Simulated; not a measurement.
# C5H6F2Ge: results and run times by method

C5H6F2Ge (SMILES FC1=[CH][GeH2][C](F)=CC1) has 14 atoms, and is taken here as neutral and with spin multiplicity 1. A run at the CCSD(T)/def2-SVP level (160 basis functions) needed 2.0 min, on 4 threads of an Arm Neoverse N1.

Neighbour distances include: Ge–C 1.92 to 1.94 Å, C–F 1.34 Å, C–C 1.33 to 1.49 Å, Ge–H 1.54 Å. Single points, computed with an electronic-structure code. Hardware for each run: 4 threads of an Arm Neoverse N1.
- MP2 (def2-TZVPP, 349 functions; 16 frozen orbitals): 21 s; energy −2468.72449 hartree, correlation energy −1.53694 hartree
- CCSD(T) (def2-SVP, 160 functions; 16 frozen orbitals): 2.0 min; energy −2467.78848 hartree, correlation energy −1.32975 hartree

No cost ratio is given, since the runs differ in settings.

Another geometry was used too. Neighbour distances include: Ge–C 1.93 to 1.94 Å, C–F 1.36 Å, C–C 1.32 to 1.49 Å, Ge–H 1.50 Å. Single point, run with an electronic-structure code. Settings: def2-SVP (160 functions); no search from other starts. r²SCAN-D4 took 4.2 s on 4 threads of an Arm Neoverse N1. Result: energy −2470.02200 hartree.

The CCSD(T)/def2-SVP run was launched with `dft run input.yaml --threads 4 --pin off --max-ram 7830MiB --events-out events.jsonl --progress --plain --runs-dir runs`.

Each time is the wall time of a single run on a shared host, where other jobs can slow it. The program was a development build of December 2026, and later builds may differ in speed. Unless noted, its times include a search for a lower state from other starts. The results hold for the settings shown, and need not be converged.
